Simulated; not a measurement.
# Timings for C2H4FGaO: LDA, CCSD(T) and more

C2H4FGaO (SMILES F[CH]1O[CH2][GaH]1) has 9 atoms, and is taken here as neutral and with spin multiplicity 1. A run at the CCSD(T)/def2-TZVPP level (228 basis functions) finished in 3.2 min, on 4 threads of an Arm Neoverse V1. Every run below took under five minutes.

Neighbour distances include: Ga–C 2.01 to 2.03 Å, C–F 1.40 Å, C–O 1.39 to 1.44 Å, Ga–H 1.56 Å. Single points, computed with an electronic-structure code. Each one ran with 4 threads of an Arm Neoverse V1.

| Method | Basis | Energy (hartree) | Correlation energy (hartree) | HOMO–LUMO gap (eV) | Dipole (D) | Wall time | Notes |
| --- | --- | --- | --- | --- | --- | --- | --- |
| LDA | def2-TZVPP (228 functions) | −2173.66285 | – | 3.21 | – | 1.2 s |  |
| BLYP-D4 | def2-TZVPP (228 functions) | −2178.60928 | – | 3.27 | – | 2.1 s |  |
| B97M-V | def2-TZVPP (228 functions) | −2178.14913 | – | 3.69 | – | 9.5 s |  |
| r²SCAN-D4 | def2-TZVPP (228 functions) | −2178.44401 | – | 3.82 | 2.56 | 4.9 s | also forces |
| CAM-B3LYP-D4 | def2-TZVPP (228 functions) | −2178.61200 | – | 7.67 | – | 3.4 s |  |
| HSE06-D4 | def2-TZVPP (228 functions) | −2178.04813 | – | 4.64 | – | 3.4 s |  |
| PBE0-D4 | def2-TZVPP (228 functions) | −2178.06066 | – | 5.41 | – | 3.1 s |  |
| B2PLYP | def2-TZVPP (228 functions) | −2178.03855 | – | – | – | 6.0 s | 13 frozen orbitals |
| MP2 | def2-QZVPP (437 functions) | −2177.04559 | −1.35457 | – | – | 23 s | 13 frozen orbitals |
| RPA@PBE | def2-TZVPP (228 functions) | −2177.17937 | −1.62079 | – | – | 5.5 s | 13 frozen orbitals |
| CCSD(T) | def2-TZVPP (228 functions) | −2176.73921 | −1.09955 | – | – | 3.2 min | 13 frozen orbitals |

At the same numerical settings on the same kind of machine, B2PLYP/def2-TZVPP took about 4.8 times as long as LDA/def2-TZVPP, RPA@PBE/def2-TZVPP about 4.4 times and CCSD(T)/def2-TZVPP about 150 times. No ratio to LDA/def2-TZVPP is drawn for r²SCAN-D4/def2-TZVPP or MP2/def2-QZVPP, since the runs differ in settings.

The CCSD(T)/def2-TZVPP run was launched with `dft run in.yaml --threads 4 --pin off --events-out ev --progress --plain --max-ram 10444MiB`.

Times are wall-clock times, each measured once on a host shared with other jobs, which makes it rough. The program was a development build of December 2026, and later builds may differ in speed. Unless noted, its times include a search for a lower state from other starts. Results belong to these settings; their convergence is not shown here.
